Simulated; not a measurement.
C2H5BK: results and run times by method

C2H5BK has 9 atoms, and is taken here as neutral and with spin multiplicity 2. A run at the r²SCAN-D4/def2-SVP level (91 basis functions) needed 6.6 s, on 2 threads of an Arm Neoverse N1. Every run below took under ten seconds.

Neighbour distances include: K–C 3.27 Å, K–B 2.97 Å, C–C 1.21 Å, B–C 1.50 Å. No bond of normal length joins C2H3BK, H and H, which come within 0.79 Å. Single points, computed with an electronic-structure code. Settings: unrestricted. Each one ran with 2 threads of an Arm Neoverse N1.

Method     Basis                    Energy (hartree)  Wall time  Notes
r²SCAN-D4  def2-SVP (91 functions)  −703.62094        6.6 s      no search from other starts
HF         STO-3G (33 functions)    −695.02530        0.46 s

No cost ratio is given, since the runs differ in settings. ⟨S²⟩ of the unrestricted determinant reaches 1.00, against 0.75 for a pure spin state.

The r²SCAN-D4/def2-SVP run was launched with:
    dft run input.yaml --threads 2 --pin off --max-ram 4350MiB --events-out events.jsonl --progress --plain --runs-dir runs

Times are wall-clock times, each measured once on a host shared with other jobs, which makes it rough. The times of the program are those of a development build of December 2026. Unless noted, its times include a search for a lower state from other starts. The results hold for the settings shown, and need not be converged.
